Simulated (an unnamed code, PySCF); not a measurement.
# How long does PBE0 take for C3H9NSi3?

C3H9NSi3 (SMILES C=C(C#N)[SiH2][SiH2][SiH3]) has 16 atoms, and is taken here as neutral and with spin multiplicity 1. An NMR calculation at the PBE0/pcSseg-1 level (185 basis functions) finished in 42 s in PySCF, on 1 thread of an Arm Neoverse N1.

Neighbour distances include: Si–Si 2.32 Å, Si–C 1.90 Å, C–N 1.15 Å, C–C 1.33 to 1.40 Å. Single points, run with the unnamed code. Each run used 4 threads of an Arm Neoverse V2.

| Method | Basis | Energy (hartree) | Notes |
| --- | --- | --- | --- |
| r²SCAN-D4 | def2-SVP (155 functions) | −1042.32551 | no search from other starts |
| HF | STO-3G (56 functions) | −1027.98554 |  |

Another geometry was used too. Neighbour distances include: Si–Si 2.32 Å, Si–C 1.91 Å, C–N 1.15 Å, C–C 1.33 to 1.40 Å. NMR calculation, computed with PySCF 2.14.0 (with in-house routines). Settings: pcSseg-1 (185 functions); density fitting. PBE0 took 42 s on 1 thread of an Arm Neoverse N1. Result: mean C shielding 51.0 ppm, mean H shielding 27.07 ppm, HOMO–LUMO gap 6.34 eV.

The r²SCAN-D4/def2-SVP run was launched with `dft run input.yaml --threads 4 --pin off --max-ram 7830MiB --events-out events.jsonl --progress --plain --runs-dir runs`.

Times are wall-clock times, each measured once on a shared host, where other jobs can slow it. The unnamed code was a development build of December 2026. The results hold for the settings shown, and need not be converged.
